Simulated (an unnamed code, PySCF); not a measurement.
# C2H5FSi at 6 levels of theory: results, times and hardware

C2H5FSi (SMILES CC[Si]F) has 9 atoms, and is taken here as neutral and with spin multiplicity 1. A run at the CCSD(T)/def2-SVPD level (127 basis functions) finished in 3.5 min in PySCF, on 1 thread of an Intel Xeon at 2.5 GHz (Skylake/Cascade Lake).

Neighbour distances: Si–F 1.62 Å, Si–C 1.89 Å, C–C 1.52 Å, C–H 1.09 to 1.11 Å. Single points, computed with PySCF 2.14.0. Hardware for each run: 1 thread of an Intel Xeon at 2.5 GHz (Skylake/Cascade Lake).

| Method | Basis | Energy (hartree) | Correlation energy (hartree) | HOMO–LUMO gap (eV) | Dipole (D) | Wall time | Notes |
| --- | --- | --- | --- | --- | --- | --- | --- |
| HF | def2-SVP (85 functions) | −466.80048 | – | 10.36 | 1.69 | 14 s | also forces |
| B3LYP | 6-31G* (70 functions) | −468.56603 | – | 4.06 | 1.48 | 48 s | also forces |
| PBE0 | def2-SVP (85 functions) | −468.02260 | – | 4.48 | 1.57 | 51 s | also forces |
| MP2 | 6-31G* (70 functions) | −467.51652 | −0.50383 | – | – | 22 s | 8 frozen orbitals; also forces |
| CCSD(T) | def2-SVPD (127 functions) | −467.45728 | −0.64437 | – | – | 3.5 min | 8 frozen orbitals |

With matching settings and hardware, MP2/6-31G* took about 0.46 times as long as B3LYP/6-31G*. A ratio under one can come from fewer iterations or a quieter host. No ratio to B3LYP/6-31G* is drawn for CCSD(T)/def2-SVPD, since the runs differ in settings.

Another geometry was used too. Neighbour distances: Si–F 1.65 Å, Si–C 1.92 Å, C–C 1.53 Å, C–H 1.09 to 1.10 Å. Single point, computed with the unnamed code. Settings: def2-SVP (85 functions); no search from other starts. r²SCAN-D4 result: energy −468.21289 hartree.

The CCSD(T)/def2-SVPD run was launched with `OMP_NUM_THREADS=1 python run.py`.

Times are wall-clock times, each measured once on a host shared with other jobs, which makes it rough. The unnamed code was a development build of December 2026. The results hold for the settings shown, and need not be converged.
